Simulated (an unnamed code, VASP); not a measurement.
Timings for Cs3La: r²SCAN

The system is a crystal of composition Cs3La. A run at the r²SCAN level (4 atoms, 4×4×4 k mesh) finished in 2.5 min in VASP, with 1 MPI rank on an Intel Xeon 6975P-C (Granite Rapids).

Starting cell: 4 atoms, space group Pm-3m, edges of 8.284 Å, angles of 90°, 142.13 Å³ per atom. Relaxation of cell and atoms, run with the unnamed code. Further output: fields on a grid. Settings: plane waves to 420 eV with PAW; a 6×6×6 k mesh; no spin polarisation; PBE. Result: relaxed volume 170.82 Å³/atom, no gap.

Another cell: 4 atoms, space group Pm-3m, edges of 5.394 Å, angles of 90°, 39.23 Å³ per atom. Single point, computed with VASP 6.6.1. Settings: plane waves to 520 eV with PAW (Cs_sv, La); a 4×4×4 k mesh; no spin polarisation. r²SCAN took 2.5 min with 1 MPI rank on an Intel Xeon 6975P-C (Granite Rapids). Result: no gap, pressure 5.7 GPa.

The r²SCAN run was launched with:
    mpirun -np 1 vasp_std > vasp.out

Times are wall-clock times, each measured once on a shared host, where other jobs can slow it. The results hold for the settings shown, and need not be converged.
